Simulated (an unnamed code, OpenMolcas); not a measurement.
# CH6GeSi: results and run times by method

CH6GeSi has 9 atoms, and is taken here with a charge of +1 and with spin multiplicity 2. A run at the CCSD(T)/cc-pVDZ level (89 basis functions) needed 63 s in the unnamed code, on 1 thread of an Arm Neoverse V2.

Neighbour distances include: Ge–Si 2.30 Å, Ge–C 2.01 Å, Si–C 1.88 Å, Ge–H 1.53 Å. Single points, computed with the unnamed code. Settings: cc-pVDZ (89 functions); unrestricted. Each one ran with 1 thread of an Arm Neoverse V2.

| Method | Energy (hartree) | Correlation energy (hartree) | Wall time | Notes |
| --- | --- | --- | --- | --- |
| PBE | −2407.28089 | – | 12 s |  |
| revPBE | −2407.58188 | – | 12 s |  |
| r²SCAN | −2407.74646 | – | 31 s |  |
| HF | −2405.28637 | – | 7.2 s |  |
| HSE06 | −2407.36780 | – | 22 s |  |
| PBE0 | −2407.37659 | – | 19 s |  |
| ωB97M-V | −2407.63311 | – | 2.6 min |  |
| B2PLYP | −2407.21425 | – | 24 s | 15 frozen orbitals |
| MP2 | −2405.62011 | −0.33374 | 6.6 s | 15 frozen orbitals |
| RPA@PBE | −2405.87648 | −0.63044 | 22 s | 15 frozen orbitals |
| CCSD(T) | −2405.68270 | −0.39633 | 63 s | 15 frozen orbitals |

No ratio to PBE is drawn for the higher levels, because of different settings or searches for a lower state. MP2 gives 84 % of the correlation energy of CCSD(T).

The geometry is the same as above. Single points, run with OpenMolcas 26.06. Settings: cc-pVDZ (89 functions). Hardware for each run: 1 thread of an AMD EPYC 7R43 (Zen 3).

| Method | Energy (hartree) | Notes |
| --- | --- | --- |
| PBE | −2407.28089 | unrestricted |
| r²SCAN | −2407.74637 | unrestricted |
| HF | −2405.28637 | unrestricted |
| PBE0 | −2407.37658 | unrestricted |
| CCSD(T) | −2405.68272 | 15 frozen orbitals; restricted open-shell |

The CCSD(T) (unnamed code) run was launched with `dft run molecule.yaml --threads 1 --pin off --max-ram 3480MiB --events-out events.jsonl --progress --plain --runs-dir runs`.

Times are wall-clock times, each measured once on a shared host, where other jobs can slow it. The unnamed code was a development build of December 2026, and later builds may differ in speed. Unless noted, its times include a search for a lower state from other starts. The results hold for the settings shown, and need not be converged.
